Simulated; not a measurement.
C6H10FO: results and run times by method

C6H10FO (SMILES C=C(OCF)[C+](C)C) has 18 atoms, and is taken here with a charge of +1 and with spin multiplicity 1. A run at the r²SCAN-D4/def2-SVP level (162 basis functions) needed 2.2 s, on 4 threads of an Arm Neoverse V1.

Neighbour distances: C–F 1.34 Å, C–O 1.35 to 1.41 Å, C–C 1.36 to 1.45 Å, C–H 1.07 to 1.10 Å. Single points, run with an electronic-structure code. Each one ran with 4 threads of an Arm Neoverse V1.

Method     Basis                     Energy (hartree)  Wall time  Notes
r²SCAN-D4  def2-SVP (162 functions)  −408.86948        2.2 s      no search from other starts
HF         STO-3G (50 functions)     −401.86723        0.24 s

No ratio is drawn from the two times, since the runs differ in settings.

The r²SCAN-D4/def2-SVP run was launched with:
    dft run input.yaml --threads 4 --pin off --max-ram 7830MiB --events-out events.jsonl --progress --plain --runs-dir runs

Times are wall-clock times, each measured once on a host shared with other jobs, which makes it rough. The program was a development build of December 2026, and later builds may differ in speed. Unless noted, its times include a search for a lower state from other starts. The results hold for the settings shown, and need not be converged.
